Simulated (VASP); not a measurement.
# What PBE and r²SCAN cost for KHg

The system is a periodic cell of composition KHg. A run at the r²SCAN level (2 atoms, 2×2×2 shifted k mesh) needed 51 s in VASP, with 1 MPI rank on an AMD EPYC (Zen 5).

Cell: 2 atoms, space group P1, edges of 5.137, 5.341 and 5.459 Å, angles of 87.9°, 87.9° and 89.7°, 74.79 Å³ per atom. Single points with forces and stress, computed with VASP 6.6.1. Settings: a 2×2×2 shifted k mesh; no spin polarisation.

| Method | Basis | Gap (eV) | Pressure (GPa) | Largest force (eV/Å) | Wall time | Hardware |
| --- | --- | --- | --- | --- | --- | --- |
| PBE | PAW (Hg, K_sv), 500 eV | none | −0.3 | 0.009 | 14 s | 1 MPI rank, Intel Xeon (Emerald Rapids) |
| r²SCAN | PAW (Hg, K_sv), 550 eV | none | −0.5 | 0.024 | 51 s | 1 MPI rank, AMD EPYC (Zen 5) |

No ratio is drawn from the two times, since the runs differ in hardware and settings. The time of r²SCAN includes a first step with PBE, which took 9.1 s.

Each step of the r²SCAN run was launched with `mpirun -np 1 vasp_std > vasp.out`.

Each time is the wall time of a single run on a host shared with other jobs, which makes it rough. The 2×2×2 mesh is coarse, and a denser one would cost more. Results belong to these settings; their convergence is not shown here.
